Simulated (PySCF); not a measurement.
The cost of calculations on WF4

WF4 has 5 atoms, and is taken here as neutral and with spin multiplicity 1. A run at the B3LYP level (88 basis functions) took 4.4 s in PySCF, on 2 threads of an Arm Neoverse N1, building on an earlier run. Every run below took under ten seconds.

Neighbour distances: W–F 1.83 Å. Single points with forces, run with PySCF 2.14.0. Settings: W def2-SVP with ECP60, F def2-SVP (88 functions); density fitting; started from an earlier run. Each run used 2 threads of an Arm Neoverse N1.

Method     Energy (hartree)  HOMO–LUMO gap (eV)  Wall time
BLYP       −466.29208        1.50                4.7 s
BP86       −466.43153        1.44                5.3 s
B3LYP      −466.33225        3.43                4.4 s
CAM-B3LYP  −466.17237        6.61                6.4 s

No ratio to BLYP is drawn for B3LYP or CAM-B3LYP, because of a start from an earlier run.

The B3LYP run was launched with:
    OMP_NUM_THREADS=2 python run.py

Each time is the wall time of a single run on a host shared with other jobs, which makes it rough. Results belong to these settings; their convergence is not shown here.
